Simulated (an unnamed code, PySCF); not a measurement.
# C4H6S at 4 levels of theory: results, times and hardware

C4H6S (SMILES CC#CCS) has 11 atoms, and is taken here as neutral and with spin multiplicity 1. A run at the CCSD(T)/def2-SVP level (104 basis functions) took 13 s in the unnamed code, on 2 threads of an Intel Xeon Platinum 8375C (Ice Lake).

Neighbour distances: C–S 1.85 Å, C–C 1.22 to 1.46 Å, S–H 1.36 Å, C–H 1.11 Å. Single points, run with the unnamed code. Each one ran with 2 threads of an Intel Xeon Platinum 8375C (Ice Lake).
- MP2 (def2-TZVPP, 250 functions; 9 frozen orbitals): 11 s; energy −553.32575 hartree, correlation energy −0.82636 hartree
- CCSD(T) (def2-SVP, 104 functions; 9 frozen orbitals): 13 s; energy −552.93618 hartree, correlation energy −0.74556 hartree

No ratio is drawn from the two times, since the runs differ in settings.

Another geometry was used too. Neighbour distances: C–S 1.85 Å, C–C 1.20 to 1.45 Å, S–H 1.33 Å, C–H 1.09 Å. TDDFT calculation with polarisability, computed with PySCF 2.14.0 (with in-house routines). Settings: def2-SVPD (155 functions); density fitting; PBE0 (6 singlets and 2 triplets). Result: lowest singlet excitation 5.29 eV, HOMO–LUMO gap 6.87 eV.

Neighbour distances: C–S 1.85 Å, C–C 1.20 to 1.45 Å, S–H 1.33 Å, C–H 1.09 Å. Single point, run with the unnamed code. Settings: def2-SVP (104 functions); no search from other starts. r²SCAN-D4 took 2.6 s on 2 threads of an Intel Xeon Platinum 8375C (Ice Lake). Result: energy −553.79263 hartree, HOMO–LUMO gap 5.41 eV.

The CCSD(T)/def2-SVP run was launched with `dft run input.yaml --threads 2 --pin off --max-ram 5220MiB --events-out events.jsonl --progress --plain --runs-dir runs`.

Times are wall-clock times, each measured once on a shared host, where other jobs can slow it. The unnamed code was a development build of December 2026, and later builds may differ in speed. Unless noted, its times include a search for a lower state from other starts. Results belong to these settings; their convergence is not shown here.
